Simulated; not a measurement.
# Timings for Au2Ag2: PBE, PBE0 and more

Au2Ag2 has 4 atoms, and is taken here with a charge of −1 and with spin multiplicity 2. A run at the PBE0-D4/def2-TZVPD level (166 basis functions) finished in 6.5 s, on 4 threads of an Arm Neoverse V2, building on an earlier run. Every run below took under a minute.

Neighbour distances: Au–Ag 2.71 Å, Ag–Ag 2.69 Å. Single points, computed with an electronic-structure code. Settings: def2-TZVPD (166 functions); unrestricted; no search from other starts; core potential; started from an earlier run. Hardware for each run: 4 threads of an Arm Neoverse V2.
- PBE-D4: 4.2 s; energy −565.75202 hartree
- r²SCAN-D4: 11 s; energy −565.84849 hartree
- PBE0-D4: 6.5 s; energy −565.60163 hartree

No ratio to PBE-D4 is drawn for r²SCAN-D4 or PBE0-D4, because of a start from an earlier run. The highest filled level lies above zero in at least one run, where the extra charge is then held only by the finite basis.

The PBE0-D4 run was launched with `dft run in.yaml --threads 4 --pin off --events-out ev --progress --plain --max-ram 3916MiB`.

Times are wall-clock times, each measured once on a shared host, where other jobs can slow it. The program was a development build of December 2026, and later builds may differ in speed. Results belong to these settings; their convergence is not shown here.
